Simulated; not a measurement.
# The cost of calculations on ZnSF

ZnSF (SMILES [F][Zn][S-]) has 3 atoms, and is taken here with a charge of −1 and with spin multiplicity 1. A run at the CCSD(T)/def2-TZVPPD level (158 basis functions) took 1.7 min, on 2 threads of an Intel Xeon 6975P-C (Granite Rapids). Every run below took under five minutes.

Neighbour distances: Zn–S 2.14 Å, Zn–F 1.85 Å. The geometry need not be a minimum. Single points with forces, run with an electronic-structure code. Settings: def2-TZVPPD (158 functions). Hardware for each run: 2 threads of an Intel Xeon 6975P-C (Granite Rapids).

| Method | Energy (hartree) | Correlation energy (hartree) | HOMO–LUMO gap (eV) | Wall time | Notes |
| --- | --- | --- | --- | --- | --- |
| PBE-D4 | −2277.09965 | – | – | 1.2 s |  |
| r²SCAN-D4 | −2277.54410 | – | – | 2.4 s |  |
| PBE0-D4 | −2277.14085 | – | 4.48 | 2.1 s |  |
| ωB97M-V | −2277.48387 | – | – | 4.4 s |  |
| CCSD(T) | −2275.88116 | −0.94174 | – | 1.7 min | 15 frozen orbitals |

On like hardware and at like settings, r²SCAN-D4 took about 2.0 times as long as PBE-D4, ωB97M-V about 3.7 times and CCSD(T) about 83 times.

The CCSD(T) run was launched with `dft run in.yaml --threads 2 --pin off --events-out ev --progress --plain --max-ram 3481MiB`.

Times are wall-clock times, each measured once on a shared host, where other jobs can slow it. The program was a development build of December 2026, and later builds may differ in speed. Unless noted, its times include a search for a lower state from other starts. Results belong to these settings; their convergence is not shown here.
